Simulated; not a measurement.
# What PBE and PBE0 cost for C8H21GaO

C8H21GaO has 31 atoms, and is taken here with a charge of −1 and with spin multiplicity 2. A run at the PBE0-D4/def2-TZVP level (453 basis functions) finished in 4.0 min, on 4 threads of an AMD EPYC 7R43 (Zen 3). Every run below took under five minutes.

Neighbour distances include: Ga–O 2.24 Å, Ga–C 2.01 Å, C–O 1.42 Å, C–C 1.53 to 1.54 Å. Single points, run with an electronic-structure code. Settings: def2-TZVP (453 functions); unrestricted; no search from other starts. Each one ran with 4 threads of an AMD EPYC 7R43 (Zen 3).
- LDA (started from an earlier run): 65 s; energy −2311.04524 hartree
- PBE-D4 (started from an earlier run): 49 s; energy −2316.83875 hartree
- PBE0-D4: 4.0 min; energy −2316.92623 hartree

No ratio to PBE-D4 is drawn for PBE0-D4, since the runs differ in settings. The highest filled level lies above zero in at least one run, where the extra charge is then held only by the finite basis.

The PBE0-D4 run was launched with `dft run in.yaml --threads 4 --pin off --events-out ev --progress --plain --max-ram 6963MiB`.

Times are wall-clock times, each measured once on a shared host, where other jobs can slow it. The times of the program are those of a development build of December 2026. Results belong to these settings; their convergence is not shown here.
